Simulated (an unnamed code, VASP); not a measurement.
# How long does HSE06 take for ZnO?

The system is a slab of composition ZnO. A run at the HSE06 level (2 atoms, 6×6×1 k mesh) finished in 19 s in the unnamed code, on one NVIDIA H100 GPU and 2 threads of an AMD EPYC 7R13 (Zen 3).

Cell: 2 atoms, edges of 3.241, 3.241 and 24.600 Å, angles of 90°, 90° and 120°. Single points with forces and stress, run with the unnamed code. Settings: no spin polarisation.

| Method | Basis | k mesh | Gap (eV) | Wall time | Hardware | Notes |
| --- | --- | --- | --- | --- | --- | --- |
| PBE | PAW, 420 eV | 12×12×1 | 1.66 | 3.8 s | 2 threads, AMD EPYC 7R13 (Zen 3) | also bands on a path |
| r²SCAN | PAW, 500 eV | 6×6×1 | 2.05 | 3.2 s | 4 threads, Arm Neoverse V1 | also fields on a grid |
| HSE06 | PAW, 420 eV | 6×6×1 | 3.31 | 19 s | 1 × NVIDIA H100 + 2 threads, AMD EPYC 7R13 (Zen 3) | also bands on a path |
| r²SCAN0 | PAW, 500 eV | 6×6×1 | 4.33 | 14 s | 1 × NVIDIA H100 + 2 threads, AMD EPYC 7R13 (Zen 3) | also bands on a path |
| r²SCANh | PAW, 500 eV | 6×6×1 | 2.96 | 21 s | 1 × NVIDIA H100 + 2 threads, AMD EPYC 7R13 (Zen 3) | also bands on a path |

No ratio to PBE is drawn for the higher levels, since the runs differ in hardware and settings.

Another structure of this composition, at the start: 2 atoms, edges of 3.277, 3.277 and 24.600 Å, angles of 90°, 90° and 120°. Relaxations of the atoms and part of the cell, computed with the unnamed code. Settings: a 12×12×1 k mesh; no spin polarisation. Each run used one NVIDIA H100 GPU and 2 threads of an AMD EPYC 7R13 (Zen 3).

| Method | Basis | Gap (eV) | Wall time |
| --- | --- | --- | --- |
| PBEsol | PAW, 420 eV | 1.66 | 6.5 s |
| r²SCAN | PAW, 500 eV | 2.05 | 4.2 s |

No ratio is drawn from the two times, since the runs differ in settings.

Cell: 2 atoms, edges of 3.241, 3.241 and 24.600 Å, angles of 90°, 90° and 120°. Single points with forces and stress, computed with VASP 6.6.1. Settings: a 6×6×1 k mesh; no spin polarisation.

| Method | Basis | Gap (eV) | Hardware | Notes |
| --- | --- | --- | --- | --- |
| PBE | PAW (O, Zn), 520 eV | 1.66 | 1 MPI rank, Intel Xeon Platinum 8375C (Ice Lake) | also fields on a grid |
| r²SCAN | PAW (O, Zn), 580 eV | 2.06 | 1 MPI rank, Intel Xeon |  |
| r²SCANh | PAW (O, Zn), 580 eV | 2.97 | 1 MPI rank, Intel Xeon |  |

The starting cell is the same as just above. Relaxation of the atoms and part of the cell, run with the unnamed code. Settings: plane waves to 420 eV with PAW; a 6×6×1 k mesh; no spin polarisation. HSE06 took 47 s on one NVIDIA H100 GPU and 2 threads of an AMD EPYC 7R13 (Zen 3). Result: gap 3.31 eV.

Each step of the r²SCANh (VASP) run was launched with `mpirun -np 1 vasp_std > vasp.out`.

Each time is the wall time of a single run on a host shared with other jobs, which makes it rough. Other jobs may have used the GPU too. The times of the unnamed code are those of a development build of December 2026. Gaps lie between the cell's highest filled and lowest empty level on the k mesh. Results belong to these settings; their convergence is not shown here.
